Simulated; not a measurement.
# LaO2: results and run times by method

The system is a crystal of composition LaO2. A run at the r²SCAN level (3 atoms, 12×12×6 k mesh) took 7.6 s, on 2 threads of an Arm Neoverse V2.

Cell: 3 atoms, space group P-3m1, edges of 3.850, 3.850 and 4.171 Å, angles of 90°, 90° and 120°, 17.85 Å³ per atom. Single points with forces, stress and populations, run with an electronic-structure code. Settings: a 12×12×6 k mesh; no spin polarisation. Hardware for each run: 2 threads of an Arm Neoverse V2.
- LDA (plane waves to 420 eV with PAW): 3.0 s; no gap, pressure −6.8 GPa, largest force 0.307 eV/Å
- PBEsol (plane waves to 420 eV with PAW): 3.1 s; no gap, pressure −3.9 GPa, largest force 0.189 eV/Å
- r²SCAN (plane waves to 500 eV with PAW; also fields on a grid): 7.6 s; no gap, pressure −1.2 GPa, largest force 0.014 eV/Å

No ratio to LDA is drawn for r²SCAN, since the runs differ in settings.

The r²SCAN run was launched with `dft run input.yaml --threads 2 --pin off --max-ram 2662MiB --backend cpu --events-out ev --progress --plain --runs-dir out`.

Each time is the wall time of a single run on a host shared with other jobs, which makes it rough. The times of the program are those of a development build of December 2026. The results hold for the settings shown, and need not be converged.
